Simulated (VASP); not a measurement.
# The cost of calculations on Sr2NiSi3

The system is a crystal of composition Sr2NiSi3. A run at the r²SCAN level (6 atoms, 9×9×4 k mesh) finished in 6.5 min in VASP, with 1 MPI rank on an AMD EPYC 9R45 (Zen 5). Every run below took under ten minutes.

Cell: 6 atoms, space group P-6m2, edges of 4.083, 4.083 and 9.330 Å, angles of 90°, 90° and 120°, 22.45 Å³ per atom. Single points with forces and stress, computed with VASP 6.6.1.

| Method | Basis | k mesh | Gap (eV) | Pressure (GPa) | Largest force (eV/Å) | Wall time | Hardware | Notes |
| --- | --- | --- | --- | --- | --- | --- | --- | --- |
| PBE | PAW (Ni, Si, Sr_sv), 600 eV | 8×8×3 | none | −0.3 | 0.059 | 8.8 min | 1 MPI rank, AMD EPYC 7R13 (Zen 3) | spin-polarised; also populations |
| r²SCAN | PAW (Ni, Si, Sr_sv), 520 eV | 9×9×4 | none | −1.1 | 0.052 | 6.5 min | 1 MPI rank, AMD EPYC 9R45 (Zen 5) | no spin polarisation; also fields on a grid |

No ratio is drawn from the two times, since the runs differ in hardware and settings. The time of r²SCAN includes a first step with PBE, which took 95 s.

Each step of the r²SCAN run was launched with `mpirun -np 1 vasp_std > vasp.out`.

Times are wall-clock times, each measured once on a shared host, where other jobs can slow it. The results hold for the settings shown, and need not be converged.
